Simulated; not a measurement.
CH7OSi at 2 levels of theory: results, times and hardware

CH7OSi has 10 atoms, and is taken here as neutral and with spin multiplicity 2. A geometry optimisation at the PBE0-D4/6-31G* level (63 basis functions) took 37 s, on 1 thread of an AMD EPYC 9R45 (Zen 5). Every run below took under ten minutes.

Neighbour distances at the start: Si–C 1.88 Å, Si–H 1.48 to 1.49 Å, O–H 0.98 Å, C–H 1.09 to 1.10 Å. No bond of normal length joins CH6Si and HO, which come within 2.21 Å. Geometry optimisation, run with an electronic-structure code. Settings: 6-31G* (63 functions); unrestricted. PBE0-D4 took 37 s on 1 thread of an AMD EPYC 9R45 (Zen 5). Result: energy −406.69670 hartree, dipole 0.74 D.

Neighbour distances at the start: Si–C 1.88 Å, Si–H 1.49 Å, O–H 0.98 Å, C–H 1.08 to 1.09 Å. No bond of normal length joins CH6Si and HO, which come within 2.27 Å. Geometry optimisation, computed with an electronic-structure code. Settings: 6-31G* (63 functions); unrestricted. r²SCANh took 4.9 min on 2 threads of an Arm Neoverse V2. Result: energy −406.80973 hartree, dipole 0.80 D.

The PBE0-D4 run was launched with:
    dft run input.yaml --threads 1 --pin off --max-ram 2048MiB --backend cpu --events-out ev --progress --plain --runs-dir out

Each time is the wall time of a single run on a shared host, where other jobs can slow it. The times of the program are those of a development build of December 2026. Unless noted, its times include a search for a lower state from other starts. The results hold for the settings shown, and need not be converged.
